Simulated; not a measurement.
# What BLYP and CCSD(T) cost for AlBSiH4S

AlBSiH4S (SMILES [SiH3][B]1[AlH][S]1) has 8 atoms, and is taken here as neutral and with spin multiplicity 1. A run at the CCSD(T)/def2-TZVPP level (213 basis functions) needed 67 s, on 2 threads of an Arm Neoverse V1. Every run below took under five minutes.

Neighbour distances include: Al–S 2.21 Å, B–S 1.79 Å, B–Si 1.99 Å, Al–B 2.01 Å. Single points, computed with an electronic-structure code. Each run used 2 threads of an Arm Neoverse V1.

| Method | Basis | Energy (hartree) | Correlation energy (hartree) | HOMO–LUMO gap (eV) | Dipole (D) | Wall time | Notes |
| --- | --- | --- | --- | --- | --- | --- | --- |
| BLYP-D4 | def2-TZVPP (213 functions) | −957.39942 | – | 2.25 | – | 3.4 s |  |
| revPBE-D4 | def2-TZVPP (213 functions) | −957.23273 | – | 2.23 | – | 3.1 s |  |
| B97M-V | def2-TZVPP (213 functions) | −957.18980 | – | 2.55 | – | 13 s |  |
| r²SCAN-D4 | def2-TZVPP (213 functions) | −957.30700 | – | 2.51 | 1.95 | 7.5 s | also forces |
| HSE06-D4 | def2-TZVPP (213 functions) | −956.97455 | – | 3.24 | – | 4.9 s |  |
| PBE0-D4 | def2-TZVPP (213 functions) | −956.99694 | – | 4.01 | – | 4.3 s |  |
| ωB97X-V | def2-TZVPP (213 functions) | −957.24950 | – | 8.20 | – | 13 s |  |
| PBE-QIDH | def2-TZVPP (213 functions) | −956.72324 | – | – | – | 8.0 s | 16 frozen orbitals |
| MP2 | def2-QZVPP (387 functions) | −955.95915 | −0.50236 | – | – | 31 s | 16 frozen orbitals |
| RPA@PBE | def2-TZVPP (213 functions) | −956.23947 | −0.86405 | – | – | 6.5 s | 16 frozen orbitals |
| CCSD(T) | def2-TZVPP (213 functions) | −955.97316 | −0.54381 | – | – | 67 s | 16 frozen orbitals |

At the same numerical settings on the same kind of machine, PBE-QIDH/def2-TZVPP took about 2.4 times as long as BLYP-D4/def2-TZVPP, RPA@PBE/def2-TZVPP about 1.9 times and CCSD(T)/def2-TZVPP about 20 times. No ratio to BLYP-D4/def2-TZVPP is drawn for r²SCAN-D4/def2-TZVPP or MP2/def2-QZVPP, since the runs differ in settings.

The CCSD(T)/def2-TZVPP run was launched with `dft run in.yaml --threads 2 --pin off --events-out ev --progress --plain --max-ram 4352MiB`.

Times are wall-clock times, each measured once on a host shared with other jobs, which makes it rough. The times of the program are those of a development build of December 2026. Unless noted, its times include a search for a lower state from other starts. Results belong to these settings; their convergence is not shown here.
